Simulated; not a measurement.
# Timings for BHBr: PBE, CCSDT(Q) and more

BHBr has 3 atoms, and is taken here with a charge of +1 and with spin multiplicity 3, which need not be its ground state. A run at the CCSDT(Q)/cc-pVDZ level (46 basis functions) finished in 12 s, on 1 thread of an Intel Xeon Platinum 8581C (Emerald Rapids). Every run below took under a minute.

Neighbour distances: B–Br 1.98 Å, B–H 1.28 Å. Single points, run with an electronic-structure code. Each one ran with 1 thread of an Intel Xeon Platinum 8581C (Emerald Rapids).

| Method | Basis | Energy (hartree) | Correlation energy (hartree) | Wall time | Notes |
| --- | --- | --- | --- | --- | --- |
| BLYP | cc-pVDZ (46 functions) | −2599.10893 | – | 1.1 s | unrestricted |
| PBE | cc-pVDZ (46 functions) | −2598.66257 | – | 1.3 s | unrestricted |
| r²SCAN | cc-pVDZ (46 functions) | −2599.05930 | – | 3.3 s | unrestricted; also forces |
| HF | cc-pVDZ (46 functions) | −2597.20965 | – | 0.72 s | unrestricted |
| B3LYP | cc-pVDZ (46 functions) | −2599.11916 | – | 1.1 s | unrestricted |
| HSE06 | cc-pVDZ (46 functions) | −2598.75592 | – | 1.3 s | unrestricted |
| ωB97M-V | cc-pVDZ (46 functions) | −2598.92199 | – | 4.7 s | unrestricted; also forces |
| B2PLYP | cc-pVDZ (46 functions) | −2598.62390 | – | 1.6 s | 15 frozen orbitals; unrestricted |
| MP2 | cc-pVDZ (46 functions) | −2597.36185 | −0.15221 | 1.2 s | 15 frozen orbitals; unrestricted |
| RPA@PBE | cc-pVDZ (46 functions) | −2597.48965 | −0.30645 | 1.8 s | 15 frozen orbitals; unrestricted |
| SC-NEVPT2(6,6) | 6-31G* (52 functions) | −2597.07671 | – | 4.1 s | frozen core; restricted open-shell |
| CCSD(T) | cc-pVDZ (46 functions) | −2597.39518 | −0.18554 | 7.5 s | 15 frozen orbitals; unrestricted; also forces |
| CCSDT(Q) | cc-pVDZ (46 functions) | −2597.39693 | −0.18729 | 12 s | 15 frozen orbitals; unrestricted |

No ratio to PBE/cc-pVDZ is drawn for the higher levels, because of different settings or searches for a lower state. CCSDT(Q)/cc-pVDZ lies 1.75 millihartree below CCSD(T)/cc-pVDZ.

The CCSDT(Q)/cc-pVDZ run was launched with `dft run in.yaml --threads 1 --pin off --events-out ev --progress --plain --max-ram 2393MiB`.

Times are wall-clock times, each measured once on a host shared with other jobs, which makes it rough. The program was a development build of December 2026, and later builds may differ in speed. Unless noted, its times include a search for a lower state from other starts. The results hold for the settings shown, and need not be converged.
